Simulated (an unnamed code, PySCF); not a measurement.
# Timings for C6H4F2O: CCSD(T) and more

C6H4F2O (SMILES Oc1cccc(F)c1F) has 13 atoms, and is taken here as neutral and with spin multiplicity 1. A run at the CCSD(T)/def2-SVP level (146 basis functions) took 41 s in the unnamed code, on 4 threads of an Arm Neoverse V1.

Neighbour distances include: C–F 1.34 Å, C–O 1.35 Å, C–C 1.38 to 1.40 Å, O–H 0.96 Å. NMR calculations, computed with PySCF 2.14.0 (with in-house routines). Settings: density fitting. Each one ran with 1 thread of an Arm Neoverse V1.

| Method | Basis | Mean C shielding (ppm) | Mean H shielding (ppm) | HOMO–LUMO gap (eV) |
| --- | --- | --- | --- | --- |
| PBE | pcSseg-1 (173 functions) | 47.2 | 25.57 | 4.63 |
| PBE0 | pcseg-1 (146 functions) | 59.4 | 25.69 | 6.62 |

Another geometry was used too. Neighbour distances include: C–F 1.33 to 1.34 Å, C–O 1.35 Å, C–C 1.39 to 1.40 Å, O–H 0.97 Å. Single points, run with the unnamed code. Each run used 4 threads of an Arm Neoverse V1.

| Method | Basis | Energy (hartree) | Correlation energy (hartree) | Wall time | Notes |
| --- | --- | --- | --- | --- | --- |
| MP2 | def2-TZVPP (335 functions) | −505.11543 | −1.65868 | 11 s | 9 frozen orbitals |
| CCSD(T) | def2-SVP (146 functions) | −504.25737 | −1.39748 | 41 s | 9 frozen orbitals |

No ratio is drawn from the two times, since the runs differ in settings.

Neighbour distances include: C–F 1.34 Å, C–O 1.35 Å, C–C 1.38 to 1.40 Å, O–H 0.96 Å. Single point, computed with the unnamed code. Settings: def2-SVP (146 functions); no search from other starts. r²SCAN-D4 took 2.2 s on 4 threads of an Arm Neoverse V1. Result: energy −505.30569 hartree.

The CCSD(T)/def2-SVP run was launched with `dft run input.yaml --threads 4 --pin off --max-ram 7830MiB --events-out events.jsonl --progress --plain --runs-dir runs`.

Each time is the wall time of a single run on a shared host, where other jobs can slow it. The unnamed code was a development build of December 2026, and later builds may differ in speed. Unless noted, its times include a search for a lower state from other starts. The results hold for the settings shown, and need not be converged.
